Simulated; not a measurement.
# C2H9ClGe2 at 3 levels of theory: results, times and hardware

C2H9ClGe2 (SMILES ClC[CH2][GeH2][GeH3]) has 14 atoms, and is taken here as neutral and with spin multiplicity 1. A run at the CCSD(T)/def2-SVP level (155 basis functions) needed 62 s, on 2 threads of an Intel Xeon at 2.7 GHz. Every run below took under five minutes.

Neighbour distances include: Ge–Ge 2.42 Å, Ge–C 1.98 Å, C–Cl 1.79 Å, C–C 1.51 Å. Single points, computed with an electronic-structure code. Hardware for each run: 2 threads of an Intel Xeon at 2.7 GHz.

| Method | Basis | Energy (hartree) | Correlation energy (hartree) | Wall time | Notes |
| --- | --- | --- | --- | --- | --- |
| MP2 | def2-TZVPP (326 functions) | −4692.32032 | −1.06982 | 20 s | 25 frozen orbitals |
| CCSD(T) | def2-SVP (155 functions) | −4691.45088 | −0.97443 | 62 s | 25 frozen orbitals |

No cost ratio is given, since the runs differ in settings.

Another geometry was used too. Neighbour distances include: Ge–Ge 2.38 Å, Ge–C 1.99 Å, C–Cl 1.78 Å, C–C 1.51 Å. Single point, computed with an electronic-structure code. Settings: def2-SVP (155 functions); no search from other starts. r²SCAN-D4 took 3.3 s on 2 threads of an Intel Xeon at 2.7 GHz. Result: energy −4695.01264 hartree, HOMO–LUMO gap 6.96 eV.

The CCSD(T)/def2-SVP run was launched with `dft run input.yaml --threads 2 --pin off --max-ram 5220MiB --events-out events.jsonl --progress --plain --runs-dir runs`.

Times are wall-clock times, each measured once on a host shared with other jobs, which makes it rough. The times of the program are those of a development build of December 2026. Unless noted, its times include a search for a lower state from other starts. The results hold for the settings shown, and need not be converged.
